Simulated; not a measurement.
# C3H7B2F at 8 levels of theory: results, times and hardware

C3H7B2F (SMILES BC=C(B)CF) has 13 atoms, and is taken here as neutral and with spin multiplicity 1. A run at the CCSD(T)/def2-TZVPP level (284 basis functions) took 5.2 min, on 4 threads of an Arm Neoverse V1. Every run below took under ten minutes.

Neighbour distances include: C–F 1.44 Å, C–C 1.35 to 1.49 Å, B–C 1.52 to 1.56 Å, C–H 1.09 Å. Single points, computed with an electronic-structure code. Hardware for each run: 4 threads of an Arm Neoverse V1.

| Method | Basis | Energy (hartree) | Correlation energy (hartree) | HOMO–LUMO gap (eV) | Dipole (D) | Wall time | Notes |
| --- | --- | --- | --- | --- | --- | --- | --- |
| PBE-D4 | def2-TZVPP (284 functions) | −267.77142 | – | 3.59 | 1.42 | 3.1 s | also forces |
| r²SCAN-D4 | def2-TZVPP (284 functions) | −267.96248 | – | 4.01 | 1.44 | 6.0 s | also forces |
| B3LYP-D4 | def2-TZVPP (284 functions) | −268.14622 | – | 5.20 | 1.49 | 6.5 s | also forces |
| PBE0-D4 | def2-TZVPP (284 functions) | −267.80119 | – | 5.58 | – | 3.7 s |  |
| ωB97X-V | def2-TZVPP (284 functions) | −268.03450 | – | 9.96 | – | 9.5 s |  |
| B2PLYP | def2-TZVPP (284 functions) | −267.89450 | – | – | – | 7.5 s | 6 frozen orbitals |
| MP2 | def2-QZVPP (552 functions) | −267.54870 | −1.00544 | – | – | 37 s | 6 frozen orbitals |
| CCSD(T) | def2-TZVPP (284 functions) | −267.55835 | −1.02694 | – | – | 5.2 min | 6 frozen orbitals |

At the same numerical settings on the same kind of machine, r²SCAN-D4/def2-TZVPP took about 1.9 times as long as PBE-D4/def2-TZVPP, and B3LYP-D4/def2-TZVPP about 2.1 times. No ratio to PBE-D4/def2-TZVPP is drawn for the other higher levels, since the runs differ in settings.

The CCSD(T)/def2-TZVPP run was launched with `dft run in.yaml --threads 4 --pin off --events-out ev --progress --plain --max-ram 10444MiB`.

Each time is the wall time of a single run on a host shared with other jobs, which makes it rough. The program was a development build of December 2026, and later builds may differ in speed. Unless noted, its times include a search for a lower state from other starts. The results hold for the settings shown, and need not be converged.
